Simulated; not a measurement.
# How long does CCSD(T) take for CH5FSeSi2?

CH5FSeSi2 (SMILES F[SiH]1C[SiH]1[SeH]) has 10 atoms, and is taken here as neutral and with spin multiplicity 1. A run at the CCSD(T)/def2-TZVPP level (264 basis functions) took 87 s, on 4 threads of an AMD EPYC 9R45 (Zen 5). Every run below took under five minutes.

Neighbour distances include: Si–Se 2.27 Å, Si–Si 2.24 Å, Si–F 1.60 Å, Si–C 1.87 to 1.91 Å. Single points, computed with an electronic-structure code. Each one ran with 4 threads of an AMD EPYC 9R45 (Zen 5).

| Method | Basis | Energy (hartree) | Correlation energy (hartree) | HOMO–LUMO gap (eV) | Dipole (D) | Wall time | Notes |
| --- | --- | --- | --- | --- | --- | --- | --- |
| LDA | def2-TZVPP (264 functions) | −3114.87779 | – | 3.55 | – | 0.70 s |  |
| BLYP-D4 | def2-TZVPP (264 functions) | −3121.64727 | – | 3.71 | – | 1.1 s |  |
| B97M-V | def2-TZVPP (264 functions) | −3121.01449 | – | 4.13 | – | 4.0 s |  |
| r²SCAN-D4 | def2-TZVPP (264 functions) | −3121.50802 | – | 4.11 | 1.13 | 2.3 s | also forces |
| BHLYP-D4 | def2-TZVPP (264 functions) | −3121.56744 | – | 7.51 | – | 1.9 s |  |
| HSE06-D4 | def2-TZVPP (264 functions) | −3120.95274 | – | 4.79 | – | 2.0 s |  |
| PBE0-D4 | def2-TZVPP (264 functions) | −3120.96976 | – | 5.55 | – | 1.9 s |  |
| PBE-QIDH | def2-TZVPP (264 functions) | −3120.45513 | – | – | – | 3.0 s | 21 frozen orbitals |
| MP2 | def2-QZVPP (493 functions) | −3119.41554 | −1.28528 | – | – | 12 s | 21 frozen orbitals |
| RPA@PBE | def2-TZVPP (264 functions) | −3119.48771 | −1.50367 | – | – | 2.6 s | 21 frozen orbitals |
| CCSD(T) | def2-TZVPP (264 functions) | −3119.06395 | −1.00543 | – | – | 87 s | 21 frozen orbitals |

On like hardware and at like settings, PBE-QIDH/def2-TZVPP took about 2.8 times as long as BLYP-D4/def2-TZVPP, RPA@PBE/def2-TZVPP about 2.4 times and CCSD(T)/def2-TZVPP about 79 times. No ratio to BLYP-D4/def2-TZVPP is drawn for r²SCAN-D4/def2-TZVPP or MP2/def2-QZVPP, since the runs differ in settings.

The CCSD(T)/def2-TZVPP run was launched with `dft run in.yaml --threads 4 --pin off --events-out ev --progress --plain --max-ram 10444MiB`.

Each time is the wall time of a single run on a host shared with other jobs, which makes it rough. The program was a development build of December 2026, and later builds may differ in speed. Unless noted, its times include a search for a lower state from other starts. The results hold for the settings shown, and need not be converged.
